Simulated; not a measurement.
# Timings for ScF6: PBE, PBE0 and more

ScF6 has 7 atoms, and is taken here with a charge of −3 and with spin multiplicity 3, which need not be its ground state. A run at the PBE0-D4/def2-TZVPD level (288 basis functions) took 5.1 min, on 4 threads of an Intel Xeon at 2.7 GHz. Every run below took under ten minutes.

Neighbour distances: Sc–F 2.08 Å. Single points, computed with an electronic-structure code. Settings: def2-TZVPD (288 functions); unrestricted; no search from other starts. Each one ran with 4 threads of an Intel Xeon at 2.7 GHz.
- PBE-D4 (started from an earlier run): 68 s; energy −1359.33441 hartree
- r²SCAN-D4 (started from an earlier run): 94 s; energy −1359.81714 hartree
- PBE0-D4: 5.1 min; energy −1359.29801 hartree

No ratio to PBE-D4 is drawn for r²SCAN-D4 or PBE0-D4, because of different settings or a start from an earlier run. The highest filled level lies above zero in at least one run, where the extra charge is then held only by the finite basis.

The PBE0-D4 run was launched with `dft run in.yaml --threads 4 --pin off --events-out ev --progress --plain --max-ram 4787MiB`.

Each time is the wall time of a single run on a host shared with other jobs, which makes it rough. The times of the program are those of a development build of December 2026. The results hold for the settings shown, and need not be converged.
